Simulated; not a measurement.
What PBE and CCSD(T) cost for HfS2

HfS2 has 3 atoms, and is taken here with a charge of +1 and with spin multiplicity 4, which need not be its ground state. A run at the CCSD(T)/def2-TZVPP level (140 basis functions) finished in 16 s, on 4 threads of an Arm Neoverse V2, building on an earlier run. Every run below took under a minute.

Neighbour distances: Hf–S 2.32 Å. Single points, run with an electronic-structure code. Settings: unrestricted; core potential; started from an earlier run. Each one ran with 4 threads of an Arm Neoverse V2.

Method     Basis                       Energy (hartree)  Correlation energy (hartree)  Wall time  Notes
PBE-D4     def2-TZVP (114 functions)   −843.80868        –                             1.4 s      no search from other starts
revPBE-D4  def2-TZVP (114 functions)   −844.04198        –                             1.5 s      no search from other starts
r²SCAN-D4  def2-TZVP (114 functions)   −844.08553        –                             4.5 s      no search from other starts
B3LYP-D4   def2-TZVP (114 functions)   −844.16580        –                             1.9 s      no search from other starts
LC-ωPBE    def2-TZVP (114 functions)   −843.85971        –                             8.0 s      no search from other starts
PBE0-D4    def2-TZVP (114 functions)   −843.82261        –                             3.5 s
PBE-QIDH   def2-TZVP (114 functions)   −843.53333        –                             4.6 s      10 frozen orbitals; no search from other starts
MP2        def2-TZVP (114 functions)   −842.82542        −0.53131                      1.2 s      10 frozen orbitals; no search from other starts
RPA@PBE    def2-TZVP (114 functions)   −843.14124        −0.91729                      2.2 s      10 frozen orbitals; no search from other starts
CCSD(T)    def2-TZVPP (140 functions)  −842.93849        −0.64186                      16 s       10 frozen orbitals; no search from other starts

No ratio to PBE-D4/def2-TZVP is drawn for the higher levels, because of different settings or a start from an earlier run. The T1 diagnostic reaches 0.055, so coupled cluster is less dependable here than usual.

The CCSD(T)/def2-TZVPP run was launched with:
    dft run in.yaml --threads 4 --pin off --events-out ev --progress --plain --max-ram 3916MiB

Times are wall-clock times, each measured once on a shared host, where other jobs can slow it. The times of the program are those of a development build of December 2026. Unless noted, its times include a search for a lower state from other starts. Results belong to these settings; their convergence is not shown here.
